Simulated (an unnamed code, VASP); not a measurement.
# Be4Ga4P4Te4: results and run times by method

The system is an interface cell of composition Be4Ga4P4Te4. A run at the HSE06 level (16 atoms, 6×4×2 k mesh) needed 3.4 min in the unnamed code, on 4 threads of an Intel Xeon 6975P-C (Granite Rapids).

Cell: 16 atoms, edges of 4.005, 5.665 and 15.686 Å, angles of 90°. Single points with fields on a grid, computed with the unnamed code. Settings: no spin polarisation. Each run used 4 threads of an Intel Xeon 6975P-C (Granite Rapids).

| Method | Basis | k mesh | Gap (eV) | Largest force (eV/Å) | Wall time | Notes |
| --- | --- | --- | --- | --- | --- | --- |
| r²SCAN | PAW (an earlier set), 500 eV | 6×6×2 | 1.90 | 0.179 | 30 s | also forces |
| HSE06 | PAW (an earlier set), 420 eV | 6×4×2 | 2.31 | – | 3.4 min |  |

No cost ratio is given, since the runs differ in settings.

Another structure of this composition: 16 atoms, edges of 3.894, 5.507 and 15.846 Å, angles of 90°. Single points with forces and stress, run with VASP 6.6.1. Settings: a 6×6×2 k mesh; no spin polarisation.

| Method | Basis | Gap (eV) | Largest force (eV/Å) | Hardware | Notes |
| --- | --- | --- | --- | --- | --- |
| PBE | PAW (Be, Ga_d, P, Te), 520 eV | 1.55 | 0.011 | 1 MPI rank, Intel Xeon (Emerald Rapids) |  |
| r²SCAN | PAW (Be, Ga_d, P, Te), 580 eV | 1.83 | 0.208 | 1 MPI rank, Intel Xeon | also fields on a grid |

The HSE06 run was launched with `dft run input.yaml --threads 4 --pin off --max-ram 12288MiB --backend cpu --events-out ev --progress --plain --runs-dir out`.

Times are wall-clock times, each measured once on a host shared with other jobs, which makes it rough. The times of the unnamed code are those of a development build of December 2026. Gaps lie between the cell's highest filled and lowest empty level on the k mesh. The results hold for the settings shown, and need not be converged.
